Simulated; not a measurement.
# What PBE and HSE06 cost for LaInO3

The system is a crystal of composition LaInO3. A run at the HSE06 level (5 atoms, 4×4×4 k mesh) finished in 31 s, on 4 threads of an Arm Neoverse V1. Every run below took under a minute.

Cell: 5 atoms, space group Pm-3m, edges of 4.135 Å, angles of 90°, 14.14 Å³ per atom. Single points with forces, stress and bands on a path, computed with an electronic-structure code. Settings: no spin polarisation. Hardware for each run: 4 threads of an Arm Neoverse V1.

| Method | Basis | k mesh | Gap (eV) | Pressure (GPa) | Wall time | Notes |
| --- | --- | --- | --- | --- | --- | --- |
| PBE | PAW, 420 eV | 6×6×6 | 2.06 | 4.1 | 1.1 s | also fields on a grid |
| r²SCAN | PAW, 500 eV | 6×6×6 | 2.43 | 0.0 | 2.4 s |  |
| HSE06 | PAW, 420 eV | 4×4×4 | 3.24 | −1.1 | 31 s | also fields on a grid |

No ratio to PBE is drawn for r²SCAN or HSE06, since the runs differ in settings.

The HSE06 run was launched with `dft run input.yaml --threads 4 --pin off --max-ram 4608MiB --backend cpu --events-out ev --progress --plain --runs-dir out`.

Times are wall-clock times, each measured once on a shared host, where other jobs can slow it. The program was a development build of December 2026, and later builds may differ in speed. Gaps are read on the k mesh, which can miss the band edges. Results belong to these settings; their convergence is not shown here.
